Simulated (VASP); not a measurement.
# Timings for RbAlN4H8: PBE and r²SCAN

The system is a periodic cell of composition RbAlN4H8. A run at the r²SCAN level (28 atoms, 4×4×6 k mesh) took 36 min in VASP, with 1 MPI rank on an Intel Xeon Platinum 8559C (Emerald Rapids).

Cell: 28 atoms, space group P4/n, edges of 7.687, 7.687 and 5.127 Å, angles of 90°, 10.82 Å³ per atom. Single points with forces, stress and field gradients, computed with VASP 6.6.1. Settings: plane waves to 520 eV with PAW (Al, H, N, Rb_sv); a 4×4×6 k mesh; no spin polarisation. Hardware for each run: 1 MPI rank on an Intel Xeon Platinum 8559C (Emerald Rapids).
- PBE: 16 min; gap 2.94 eV, pressure −0.1 GPa, largest force 0.047 eV/Å
- r²SCAN: 36 min; gap 3.43 eV, pressure −2.3 GPa, largest force 0.253 eV/Å

No cost ratio is given, since the runs differ in settings. From PBE to r²SCAN the gap goes from 2.94 to 3.43 eV. The time of r²SCAN includes a first step with PBE, which took 12 min.

Each step of the r²SCAN run was launched with `mpirun -np 1 vasp_std > vasp.out`.

Times are wall-clock times, each measured once on a shared host, where other jobs can slow it. Gaps are read on the k mesh, which can miss the band edges. The results hold for the settings shown, and need not be converged.
